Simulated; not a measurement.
The cost of calculations on Pt2CdZn

The system is a crystal of composition Pt2CdZn. A relaxation of cell and atoms at the r²SCAN level (4 atoms, 16×16×6 k mesh) needed 13 min, on 1 thread of an Arm Neoverse N1.

Starting cell: 4 atoms, space group P4/mmm, edges of 2.896, 2.896 and 7.640 Å, angles of 90°, 16.02 Å³ per atom. Relaxations of cell and atoms, computed with an electronic-structure code. Settings: a 16×16×6 k mesh; no spin polarisation.

Method  Basis        Relaxed volume (Å³/atom)  Gap (eV)  Wall time  Hardware
PBE     PAW, 420 eV  16.01                     none      1.7 min    1 thread, Arm Neoverse V2
r²SCAN  PAW, 500 eV  15.54                     none      13 min     1 thread, Arm Neoverse N1

No ratio is drawn from the two times, since the runs differ in hardware and settings.

The r²SCAN run was launched with:
    dft run input.yaml --threads 1 --pin off --max-ram 2560MiB --backend cpu --events-out ev --progress --plain --runs-dir out

Times are wall-clock times, each measured once on a shared host, where other jobs can slow it. The program was a development build of December 2026, and later builds may differ in speed. The results hold for the settings shown, and need not be converged.
